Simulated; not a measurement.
# How long does r²SCAN take for CH5ClSi2?

CH5ClSi2 has 9 atoms, and is taken here with a charge of +1 and with spin multiplicity 2. A run at the r²SCAN-D4/def2-SVP level (93 basis functions) finished in 1.8 s, on 2 threads of an Intel Xeon 6975P-C (Granite Rapids). Every run below took under ten seconds.

Neighbour distances: Si–Cl 1.98 Å, Si–C 1.85 to 2.00 Å, Si–H 1.46 to 1.47 Å, C–H 1.09 to 1.10 Å. Single points, run with an electronic-structure code. Settings: unrestricted. Hardware for each run: 2 threads of an Intel Xeon 6975P-C (Granite Rapids).

| Method | Basis | Energy (hartree) | Wall time | Notes |
| --- | --- | --- | --- | --- |
| r²SCAN-D4 | def2-SVP (93 functions) | −1079.51667 | 1.8 s | no search from other starts |
| HF | STO-3G (37 functions) | −1065.90751 | 0.18 s |  |

No ratio is drawn from the two times, since the runs differ in settings.

The r²SCAN-D4/def2-SVP run was launched with `dft run input.yaml --threads 2 --pin off --max-ram 4350MiB --events-out events.jsonl --progress --plain --runs-dir runs`.

Each time is the wall time of a single run on a host shared with other jobs, which makes it rough. The program was a development build of December 2026, and later builds may differ in speed. Unless noted, its times include a search for a lower state from other starts. The results hold for the settings shown, and need not be converged.
